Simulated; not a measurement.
# The cost of calculations on Mo5S10

The system is a sheet of composition Mo5S10. A run at the r²SCAN level (15 atoms, 12×12×1 k mesh) needed 42 s, on 4 threads of an Arm Neoverse V1.

Cell: 15 atoms, edges of 3.160, 3.160 and 43.730 Å, angles of 90°, 90° and 120°. Single points, computed with an electronic-structure code. Settings: a 12×12×1 k mesh; no spin polarisation. Hardware for each run: 4 threads of an Arm Neoverse V1.
- LDA (plane waves to 420 eV with PAW): 19 s; gap 0.80 eV
- PBE (plane waves to 420 eV with PAW): 19 s; gap 0.87 eV
- r²SCAN (plane waves to 500 eV with PAW; also fields on a grid): 42 s; gap 0.98 eV

No ratio to PBE is drawn for r²SCAN, since the runs differ in settings.

The r²SCAN run was launched with `dft run input.yaml --threads 4 --pin off --max-ram 11264MiB --backend cpu --events-out ev --progress --plain --runs-dir out`.

Times are wall-clock times, each measured once on a shared host, where other jobs can slow it. The times of the program are those of a development build of December 2026. Gaps are read on the k mesh, which can miss the band edges. Results belong to these settings; their convergence is not shown here.
